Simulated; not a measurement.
# The cost of calculations on S4

S4 has 4 atoms, and is taken here with a charge of +3 and with spin multiplicity 2. A run at the CCSD(T)/def2-TZVPP level (168 basis functions) needed 48 s, on 4 threads of an Arm Neoverse V2, building on an earlier run.

Neighbour distances: S–S 2.05 Å. Single points, run with an electronic-structure code. Settings: unrestricted; no search from other starts; started from an earlier run. Each one ran with 4 threads of an Arm Neoverse V2.

| Method | Basis | Energy (hartree) | Correlation energy (hartree) | Wall time | Notes |
| --- | --- | --- | --- | --- | --- |
| PBE-D4 | def2-TZVP (148 functions) | −1590.51742 | – | 5.5 s |  |
| r²SCAN-D4 | def2-TZVP (148 functions) | −1591.05703 | – | 4.9 s |  |
| PBE0-D4 | def2-TZVP (148 functions) | −1590.61009 | – | 3.0 s |  |
| CCSD(T) | def2-TZVPP (168 functions) | −1589.26581 | −0.70630 | 48 s | 20 frozen orbitals |

No ratio to PBE-D4/def2-TZVP is drawn for r²SCAN-D4/def2-TZVP, PBE0-D4/def2-TZVP or CCSD(T)/def2-TZVPP, because of different settings or a start from an earlier run. ⟨S²⟩ of the unrestricted determinant reaches 1.39, against 0.75 for a pure spin state. The T1 diagnostic reaches 0.072, so coupled cluster is less dependable here than usual.

The CCSD(T)/def2-TZVPP run was launched with `dft run in.yaml --threads 4 --pin off --events-out ev --progress --plain --max-ram 3916MiB`.

Each time is the wall time of a single run on a host shared with other jobs, which makes it rough. The program was a development build of December 2026, and later builds may differ in speed. The results hold for the settings shown, and need not be converged.
